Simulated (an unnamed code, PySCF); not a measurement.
InClF at 11 levels of theory: results, times and hardware

InClF has 3 atoms, and is taken here as neutral and with spin multiplicity 2. A run at the CCSD(T)/def2-SVP level (58 basis functions) finished in 3.3 s in the unnamed code, on 1 thread of an Arm Neoverse V2.

Neighbour distances: In–Cl 2.38 Å, In–F 1.97 Å. Single points, computed with the unnamed code. Settings: def2-SVP (58 functions); unrestricted; core potential. Each one ran with 1 thread of an Arm Neoverse V2.

Method     Energy (hartree)  Correlation energy (hartree)  Wall time  Notes
PBE        −749.72580        –                             1.6 s
SVWN5      −747.57447        –                             2.2 s
r²SCAN     −750.00744        –                             4.5 s
HF         −747.98709        –                             0.66 s
B3LYP      −750.08359        –                             2.2 s
CAM-B3LYP  −749.96840        –                             2.7 s
ωB97M-V    −749.90399        –                             11 s
B2PLYP     −749.51039        –                             2.8 s      10 frozen orbitals
MP2        −748.36926        −0.38217                      0.70 s     10 frozen orbitals
RPA@PBE    −748.54870        −0.61293                      3.9 s      10 frozen orbitals
CCSD(T)    −748.39505        −0.40796                      3.3 s      10 frozen orbitals

No ratio to PBE is drawn for the higher levels, because of different settings or searches for a lower state. MP2 gives 94 % of the correlation energy of CCSD(T).

Another geometry was used too. Neighbour distances: In–Cl 2.35 Å, In–F 1.96 Å. Single points, computed with PySCF 2.14.0. Settings: def2-SVP (58 functions); unrestricted; core potential. Each run used 1 thread of an Arm Neoverse N1.

Method   Energy (hartree)  Correlation energy (hartree)  Dipole (D)  Notes
PBE      −749.72487        –                             2.34
r²SCAN   −750.00705        –                             2.62
ωB97M-V  −749.90401        –                             2.70
B2PLYP   −749.51001        –                             –           10 frozen orbitals
CCSD(T)  −748.39485        −0.40774                      –           10 frozen orbitals

No ratio to PBE is drawn for the higher levels, since the runs differ in settings.

The CCSD(T) (unnamed code) run was launched with:
    dft run run.yaml --threads 1 --pin off --max-ram 3480MiB --events-out events.jsonl --progress --plain --runs-dir runs

Times are wall-clock times, each measured once on a shared host, where other jobs can slow it. The unnamed code was a development build of December 2026, and later builds may differ in speed. Unless noted, its times include a search for a lower state from other starts. The results hold for the settings shown, and need not be converged.
